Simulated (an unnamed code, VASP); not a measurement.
# The cost of calculations on GeBr

The system is a crystal of composition GeBr. A relaxation of cell and atoms at the r²SCAN level (2 atoms, 16×16×16 k mesh) finished in 8.9 min in VASP, with 1 MPI rank on an Intel Xeon.

Starting cell: 2 atoms, space group Pm-3m, edges of 3.651 Å, angles of 90°, 24.33 Å³ per atom. Relaxation of cell and atoms, computed with VASP 6.6.1. Settings: plane waves to 600 eV with PAW (Br, Ge_d); a 16×16×16 k mesh; no spin polarisation. r²SCAN took 8.9 min with 1 MPI rank on an Intel Xeon. Result: relaxed volume 23.37 Å³/atom, no gap.

The time of r²SCAN includes a first step with PBE, which took 39 s.

Starting cell: 2 atoms, space group Pm-3m, edges of 3.691 Å, angles of 90°, 25.14 Å³ per atom. Relaxation of cell and atoms, computed with the unnamed code. Further output: fields on a grid. Settings: plane waves to 420 eV with PAW; a 16×16×16 k mesh; no spin polarisation; PBE. Result: relaxed volume 23.61 Å³/atom, no gap.

Each step of the r²SCAN run was launched with `mpirun -np 1 vasp_std > vasp.out`.

Each time is the wall time of a single run on a host shared with other jobs, which makes it rough. The unnamed code was a development build of December 2026. The results hold for the settings shown, and need not be converged.
